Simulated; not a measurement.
# AlBH3 at 13 levels of theory: results, times and hardware

AlBH3 has 5 atoms, and is taken here with a charge of +1 and with spin multiplicity 3, which need not be its ground state. A run at the CCSDT(Q)/cc-pVTZ level (106 basis functions) finished in 18 s, on one NVIDIA H100 GPU and 2 threads of an AMD EPYC 7R13 (Zen 3).

Neighbour distances: Al–B 1.99 Å, Al–H 1.59 Å, B–H 1.20 Å. Single points, run with an electronic-structure code. Settings: unrestricted.

| Method | Basis | Energy (hartree) | Correlation energy (hartree) | Wall time | Hardware | Notes |
| --- | --- | --- | --- | --- | --- | --- |
| BLYP | cc-pVTZ (106 functions) | −268.63156 | – | 1.3 s | 1 × NVIDIA H100 + 2 threads, AMD EPYC 7R13 (Zen 3) |  |
| PBE | cc-pVTZ (106 functions) | −268.45661 | – | 3.4 s | 1 × NVIDIA H100 + 2 threads, AMD EPYC 7R13 (Zen 3) |  |
| r²SCAN | cc-pVTZ (106 functions) | −268.59640 | – | 2.6 s | 1 × NVIDIA H100 + 2 threads, AMD EPYC 7R13 (Zen 3) | also forces |
| HF | cc-pVTZ (106 functions) | −267.94703 | – | 0.88 s | 1 thread, AMD EPYC 7R13 (Zen 3) |  |
| B3LYP | cc-pVTZ (106 functions) | −268.66862 | – | 1.2 s | 1 × NVIDIA H100 + 2 threads, AMD EPYC 7R13 (Zen 3) |  |
| HSE06 | cc-pVDZ (47 functions) | −268.45856 | – | 3.0 s | 1 thread, Arm Neoverse N1 |  |
| PBE0 | cc-pVTZ (106 functions) | −268.48517 | – | 2.8 s | 1 × NVIDIA H100 + 2 threads, AMD EPYC 7R13 (Zen 3) | also forces |
| B2PLYP | cc-pVTZ (106 functions) | −268.48746 | – | 1.7 s | 1 × NVIDIA H100 + 2 threads, AMD EPYC 7R13 (Zen 3) | 6 frozen orbitals |
| MP2 | def2-mTZVP (50 functions) | −268.02386 | −0.09902 | 0.51 s | 1 thread, Arm Neoverse N1 | 6 frozen orbitals; no search from other starts |
| RPA@PBE | cc-pVTZ (106 functions) | −268.25044 | −0.33167 | 1.8 s | 1 × NVIDIA H100 + 2 threads, AMD EPYC 7R13 (Zen 3) | 6 frozen orbitals |
| CCSD(T) | cc-pVTZ (106 functions) | −268.12223 | −0.17519 | 3.9 s | 1 × NVIDIA H100 + 2 threads, AMD EPYC 7R13 (Zen 3) | 6 frozen orbitals; also forces |
| CCSDT | cc-pVDZ (47 functions) | −268.08126 | −0.15321 | 12 s | 1 thread, Arm Neoverse N1 | 6 frozen orbitals; no search from other starts; density fitting |
| CCSDT(Q) | cc-pVTZ (106 functions) | −268.12382 | −0.17678 | 18 s | 1 × NVIDIA H100 + 2 threads, AMD EPYC 7R13 (Zen 3) | 6 frozen orbitals |

No ratio to PBE/cc-pVTZ is drawn for the higher levels, because of different hardware or settings or searches for a lower state. CCSDT(Q)/cc-pVTZ lies 1.59 millihartree below CCSD(T)/cc-pVTZ.

The CCSDT(Q)/cc-pVTZ run was launched with `dft run in.yaml --threads 2 --pin off --events-out ev --progress --plain --max-ram 23808MiB --backend cuda --devices 0, --max-vram 18GiB`.

Times are wall-clock times, each measured once on a shared host, where other jobs can slow it. Other jobs may have used the GPU too. The program was a development build of December 2026, and later builds may differ in speed. Unless noted, its times include a search for a lower state from other starts. Results belong to these settings; their convergence is not shown here.
